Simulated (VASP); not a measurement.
What PBE and r²SCAN cost for OsFe

The system is a crystal of composition OsFe. A relaxation of cell and atoms at the r²SCAN level (2 atoms, 9×9×9 k mesh) took 5.2 min in VASP, with 1 MPI rank on an Intel Xeon Platinum 8488C (Sapphire Rapids).

Starting cell: 2 atoms, space group Pm-3m, edges of 2.878 Å, angles of 90°, 11.92 Å³ per atom. Relaxations of cell and atoms, run with VASP 6.6.1. Further output: populations. Settings: plane waves to 600 eV with PAW (Fe, Os); a 9×9×9 k mesh; spin-polarised. Hardware for each run: 1 MPI rank on an Intel Xeon Platinum 8488C (Sapphire Rapids).

Method  Relaxed volume (Å³/atom)  Gap (eV)  Net moment (μB)  Wall time
PBE     12.53                     none      0.00             1.8 min
MS2     12.48                     none      2.17             3.3 min
r²SCAN  12.89                     none      2.95             5.2 min

No ratio to PBE is drawn for MS2 or r²SCAN, since the runs differ in settings.

The r²SCAN run was launched with:
    mpirun -np 1 vasp_std > vasp.out

Each time is the wall time of a single run on a host shared with other jobs, which makes it rough. Some runs may not have reached the lowest state. The results hold for the settings shown, and need not be converged.
